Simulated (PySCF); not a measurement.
# C6H8N2O: results and run times by method

C6H8N2O (SMILES N#CC1CCCNC1=O) has 17 atoms, and is taken here as neutral and with spin multiplicity 1. An NMR calculation at the PBE0/pcSseg-1 level (193 basis functions) finished in 36 s in PySCF, on 1 thread of an Arm Neoverse V2.

Neighbour distances include: C–O 1.21 Å, C–N 1.14 to 1.45 Å, C–C 1.44 to 1.54 Å, N–H 1.01 Å. NMR calculations, run with PySCF 2.14.0 (with in-house routines). Settings: pcSseg-1 (193 functions); density fitting. Each one ran with 1 thread of an Arm Neoverse V2.

| Method | Mean C shielding (ppm) | Mean H shielding (ppm) | HOMO–LUMO gap (eV) | Wall time | Notes |
| --- | --- | --- | --- | --- | --- |
| PBE0 | 116.9 | 28.84 | 7.58 | 36 s | also field gradients and fields on a grid |
| WP04 | 102.8 | 28.91 | 6.44 | 29 s | continuum solvent, dichloromethane |

No ratio is drawn from the two times, since the runs differ in settings.

Each time is the wall time of a single run on a host shared with other jobs, which makes it rough. The results hold for the settings shown, and need not be converged.
